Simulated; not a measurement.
# C3H6BrClSi at 2 levels of theory: results, times and hardware

C3H6BrClSi (SMILES Cl[SiH2]C=CCBr) has 12 atoms, and is taken here as neutral and with spin multiplicity 1. A run at the r²SCAN-D4/def2-SVP level (140 basis functions) finished in 2.3 s, on 4 threads of an Arm Neoverse V1. Every run below took under ten seconds.

Neighbour distances include: C–Br 1.97 Å, Si–Cl 2.02 Å, Si–C 1.88 Å, C–C 1.33 to 1.48 Å. Single points, run with an electronic-structure code. Hardware for each run: 4 threads of an Arm Neoverse V1.

| Method | Basis | Energy (hartree) | Wall time | Notes |
| --- | --- | --- | --- | --- |
| r²SCAN-D4 | def2-SVP (140 functions) | −3441.03696 | 2.3 s | no search from other starts |
| HF | STO-3G (57 functions) | −3400.59368 | 0.24 s |  |

No cost ratio is given, since the runs differ in settings.

The r²SCAN-D4/def2-SVP run was launched with `dft run input.yaml --threads 4 --pin off --max-ram 7830MiB --events-out events.jsonl --progress --plain --runs-dir runs`.

Times are wall-clock times, each measured once on a shared host, where other jobs can slow it. The times of the program are those of a development build of December 2026. Unless noted, its times include a search for a lower state from other starts. The results hold for the settings shown, and need not be converged.
